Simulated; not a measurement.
# How long does PBE0 take for Cu2I?

Cu2I has 3 atoms, and is taken here with a charge of +1 and with spin multiplicity 3, which need not be its ground state. A run at the PBE0-D4/def2-TZVP level (140 basis functions) needed 14 s, on 4 threads of an Arm Neoverse V2. Every run below took under a minute.

Neighbour distances: Cu–I 2.55 Å, Cu–Cu 2.31 Å. Single points, computed with an electronic-structure code. Settings: def2-TZVP (140 functions); unrestricted; no search from other starts; core potential. Each one ran with 4 threads of an Arm Neoverse V2.

| Method | Energy (hartree) | Wall time | Notes |
| --- | --- | --- | --- |
| PBE-D4 | −3577.99997 | 11 s | started from an earlier run |
| r²SCAN-D4 | −3578.58001 | 30 s | started from an earlier run |
| PBE0-D4 | −3578.00567 | 14 s |  |

No ratio to PBE-D4 is drawn for r²SCAN-D4 or PBE0-D4, because of different settings or a start from an earlier run.

The PBE0-D4 run was launched with `dft run in.yaml --threads 4 --pin off --events-out ev --progress --plain --max-ram 3916MiB`.

Times are wall-clock times, each measured once on a shared host, where other jobs can slow it. The program was a development build of December 2026, and later builds may differ in speed. Results belong to these settings; their convergence is not shown here.
